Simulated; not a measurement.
# Timings for SiN2H4BrCl: r²SCAN, CCSD(T) and more

SiN2H4BrCl (SMILES NN[SiH](Cl)Br) has 9 atoms, and is taken here as neutral and with spin multiplicity 1. A run at the CCSD(T)/def2-SVP level (116 basis functions) needed 26 s, on 2 threads of an Intel Xeon at 2.5 GHz (Skylake/Cascade Lake). Every run below took under a minute.

Neighbour distances include: Si–Br 2.21 Å, Si–Cl 2.07 Å, Si–N 1.71 Å, N–N 1.40 Å. Single points, run with an electronic-structure code. Each run used 2 threads of an Intel Xeon at 2.5 GHz (Skylake/Cascade Lake).

| Method | Basis | Energy (hartree) | Correlation energy (hartree) | HOMO–LUMO gap (eV) | Dipole (D) | Wall time | Notes |
| --- | --- | --- | --- | --- | --- | --- | --- |
| PBE0 | def2-TZVPD (256 functions) | −3435.22981 | – | 7.39 | 1.42 | 27 s | also forces |
| MP2 | def2-TZVPP (250 functions) | −3433.24752 | −1.00473 | – | – | 17 s | 21 frozen orbitals |
| CCSD(T) | def2-SVP (116 functions) | −3432.38140 | −0.85395 | – | – | 26 s | 21 frozen orbitals |

No ratio to PBE0/def2-TZVPD is drawn for MP2/def2-TZVPP or CCSD(T)/def2-SVP, since the runs differ in settings.

Another geometry was used too. Neighbour distances include: Si–Br 2.21 Å, Si–Cl 2.01 Å, Si–N 1.71 Å, N–N 1.42 Å. Single point, computed with an electronic-structure code. Settings: def2-SVP (116 functions); no search from other starts. r²SCAN-D4 took 11 s on 2 threads of an Intel Xeon at 2.5 GHz (Skylake/Cascade Lake). Result: energy −3435.08880 hartree.

A busy host probably lengthened the run of r²SCAN-D4.

The CCSD(T)/def2-SVP run was launched with `dft run input.yaml --threads 2 --pin off --max-ram 4350MiB --events-out events.jsonl --progress --plain --runs-dir runs`.

Each time is the wall time of a single run on a host shared with other jobs, which makes it rough. The program was a development build of December 2026, and later builds may differ in speed. Unless noted, its times include a search for a lower state from other starts. Results belong to these settings; their convergence is not shown here.
